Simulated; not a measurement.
# Timings for Zr4N2S8: BLYP, r²SCAN and more

The system is a slab of composition Zr4N2S8. A run at the r²SCAN level (14 atoms, 4×4×1 k mesh) finished in 2.0 min, on 4 threads of an Arm Neoverse V2. Every run below took under five minutes.

Cell: 14 atoms, edges of 7.260, 7.260 and 21.064 Å, angles of 90°, 90° and 120°. Single points with forces and bands on a path, computed with an electronic-structure code. Settings: a 4×4×1 k mesh; no spin polarisation. Each run used 4 threads of an Arm Neoverse V2.
- BLYP (plane waves to 420 eV with PAW): 67 s; gap 0.99 eV, largest force 3.609 eV/Å
- RPBE (plane waves to 420 eV with PAW): 69 s; gap 1.00 eV, largest force 3.544 eV/Å
- r²SCAN (plane waves to 500 eV with PAW): 2.0 min; gap 1.26 eV, largest force 3.888 eV/Å

No ratio to BLYP is drawn for r²SCAN, since the runs differ in settings. The forces show that the atoms are well away from equilibrium.

The r²SCAN run was launched with `dft run input.yaml --threads 4 --pin off --max-ram 11264MiB --backend cpu --events-out ev --progress --plain --runs-dir out`.

Each time is the wall time of a single run on a host shared with other jobs, which makes it rough. The times of the program are those of a development build of December 2026. Gaps lie between the cell's highest filled and lowest empty level on the k mesh. Results belong to these settings; their convergence is not shown here.
